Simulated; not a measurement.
# The cost of calculations on NaBe

NaBe has 2 atoms, and is taken here with a charge of +1 and with spin multiplicity 1. A run at the CCSD(T)/def2-QZVPP level (94 basis functions) needed 0.81 s, on 1 thread of an Arm Neoverse V2.

Neighbour distances: Na–Be 2.90 Å. Single points, run with an electronic-structure code. Settings: def2-QZVPP (94 functions). Each run used 1 thread of an Arm Neoverse V2.

| Method | Energy (hartree) | Correlation energy (hartree) | Wall time | Notes |
| --- | --- | --- | --- | --- |
| BLYP | −176.76867 | – | 3.0 s | unrestricted |
| PBE | −176.61966 | – | 1.9 s | unrestricted |
| B97M-V | −176.75514 | – | 5.5 s | unrestricted |
| r²SCAN | −176.72751 | – | 7.0 s | unrestricted |
| HF | −176.26422 | – | 1.7 s | unrestricted |
| B3LYP | −176.79037 | – | 2.9 s | unrestricted |
| PBE0 | −176.64208 | – | 2.1 s | unrestricted |
| ωB97M-V | −176.75378 | – | 5.5 s | unrestricted |
| B2PLYP | −176.63843 | – | 4.6 s | 6 frozen orbitals; unrestricted |
| CCSD(T) | −176.30736 | −0.04396 | 0.81 s | 6 frozen orbitals |

No ratio to PBE is drawn for the higher levels, because of different settings or searches for a lower state. ⟨S²⟩ of the unrestricted determinant reaches 0.20, against 0.00 for a pure spin state.

The CCSD(T) run was launched with `dft run in.yaml --threads 1 --pin off --events-out ev --progress --plain --max-ram 2393MiB`.

Each time is the wall time of a single run on a host shared with other jobs, which makes it rough. The program was a development build of December 2026, and later builds may differ in speed. Unless noted, its times include a search for a lower state from other starts. The results hold for the settings shown, and need not be converged.
